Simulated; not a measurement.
CLiSSn: results and run times by method

CLiSSn has 4 atoms, and is taken here with a charge of +1 and with spin multiplicity 1. A run at the CCSD(T)/def2-TZVPP level (142 basis functions) needed 28 s, on 2 threads of an Arm Neoverse V2.

Neighbour distances: Sn–C 2.09 Å, C–S 1.58 Å, Li–S 2.34 Å, Li–C 2.15 Å. Single points, run with an electronic-structure code. Settings: core potential. Each one ran with 2 threads of an Arm Neoverse V2.

Method   Basis                       Energy (hartree)  Correlation energy (hartree)  HOMO–LUMO gap (eV)  Wall time  Notes
PBE0     def2-TZVPD (156 functions)  −657.68831        –                             1.75                4.8 s      also forces
CCSD(T)  def2-TZVPP (142 functions)  −656.67540        −0.69465                      –                   28 s       10 frozen orbitals

No cost ratio is given, since the runs differ in settings.

Another geometry was used too. Neighbour distances: Sn–C 2.10 Å, C–S 1.63 Å, Li–S 2.46 Å, Li–C 2.15 Å. Single point, computed with an electronic-structure code. Settings: def2-SVP (67 functions); no search from other starts; core potential. r²SCAN-D4 took 1.3 s on 2 threads of an Arm Neoverse V2. Result: energy −657.71903 hartree.

The CCSD(T)/def2-TZVPP run was launched with:
    dft run input.yaml --threads 2 --pin off --max-ram 4350MiB --events-out events.jsonl --progress --plain --runs-dir runs

Each time is the wall time of a single run on a shared host, where other jobs can slow it. The program was a development build of December 2026, and later builds may differ in speed. Unless noted, its times include a search for a lower state from other starts. The results hold for the settings shown, and need not be converged.
